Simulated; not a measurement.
# What r²SCAN and CCSD(T) cost for CH6F2Ge2

CH6F2Ge2 (SMILES [CH3][GeH]([F])[GeH2][F]) has 11 atoms, and is taken here as neutral and with spin multiplicity 1. A run at the CCSD(T)/def2-SVP level (136 basis functions) finished in 2.2 min, on 2 threads of an AMD EPYC (Zen 3). Every run below took under five minutes.

Neighbour distances include: Ge–Ge 2.42 Å, Ge–F 1.76 Å, Ge–C 1.94 Å, Ge–H 1.54 Å. Single points, run with an electronic-structure code. Hardware for each run: 2 threads of an AMD EPYC (Zen 3).
- MP2 (def2-TZVPP, 273 functions; 21 frozen orbitals): 33 s; energy −4392.35979 hartree, correlation energy −1.19084 hartree
- CCSD(T) (def2-SVP, 136 functions; 21 frozen orbitals): 2.2 min; energy −4391.35785 hartree, correlation energy −1.02322 hartree

No ratio is drawn from the two times, since the runs differ in settings.

Another geometry was used too. Neighbour distances include: Ge–Ge 2.44 Å, Ge–F 1.77 to 1.78 Å, Ge–C 1.98 Å, Ge–H 1.52 to 1.53 Å. Single point, run with an electronic-structure code. Settings: def2-SVP (136 functions); no search from other starts. r²SCAN-D4 took 7.5 s on 2 threads of an AMD EPYC (Zen 3). Result: energy −4394.65170 hartree.

The CCSD(T)/def2-SVP run was launched with `dft run input.yaml --threads 2 --pin off --max-ram 4350MiB --events-out events.jsonl --progress --plain --runs-dir runs`.

Times are wall-clock times, each measured once on a shared host, where other jobs can slow it. The program was a development build of December 2026, and later builds may differ in speed. Unless noted, its times include a search for a lower state from other starts. The results hold for the settings shown, and need not be converged.
